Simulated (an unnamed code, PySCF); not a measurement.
C2H7NOSi at 7 levels of theory: results, times and hardware

C2H7NOSi (SMILES C=CO[SiH2]N) has 12 atoms, and is taken here as neutral and with spin multiplicity 1.

Neighbour distances include: Si–O 1.69 Å, Si–N 1.71 Å, C–O 1.34 Å, C–C 1.34 Å. NMR calculations, computed with PySCF 2.14.0 (with in-house routines). Settings: pcSseg-2 (285 functions); density fitting.

Method  Mean C shielding (ppm)  Mean H shielding (ppm)  HOMO–LUMO gap (eV)  Wall time  Hardware
KT2     62.2                    27.24                   4.88                50 s       1 thread, Arm Neoverse V1
PBE     52.5                    27.20                   4.90                49 s       1 thread, Arm Neoverse V1
B3LYP   50.6                    27.51                   6.44                38 s       1 thread, Arm Neoverse V1
PBE0    55.2                    27.31                   6.93                25 s       1 thread, Arm Neoverse V2

On like hardware and at like settings, B3LYP took about 0.77 times as long as PBE. A ratio under one can come from fewer iterations or a quieter host. No ratio to PBE is drawn for PBE0, since the runs differ in hardware.

Another geometry was used too. Neighbour distances include: Si–O 1.69 Å, Si–N 1.72 Å, C–O 1.36 Å, C–C 1.34 Å. Single points, computed with the unnamed code. Each run used 2 threads of an Arm Neoverse V2.

Method   Basis                       Energy (hartree)  Correlation energy (hartree)  Notes
MP2      def2-TZVPP (264 functions)  −499.10191        −0.89673                      9 frozen orbitals
CCSD(T)  def2-SVP (109 functions)    −498.63709        −0.79112                      9 frozen orbitals

Another geometry was used too. Neighbour distances include: Si–O 1.63 Å, Si–N 1.71 Å, C–O 1.34 Å, C–C 1.32 Å. Single point, run with the unnamed code. Settings: def2-SVP (109 functions); no search from other starts. r²SCAN-D4 result: energy −499.52187 hartree.

The MP2/def2-TZVPP run was launched with:
    dft run input.yaml --threads 2 --pin off --max-ram 4350MiB --events-out events.jsonl --progress --plain --runs-dir runs

Each time is the wall time of a single run on a shared host, where other jobs can slow it. The unnamed code was a development build of December 2026. Results belong to these settings; their convergence is not shown here.
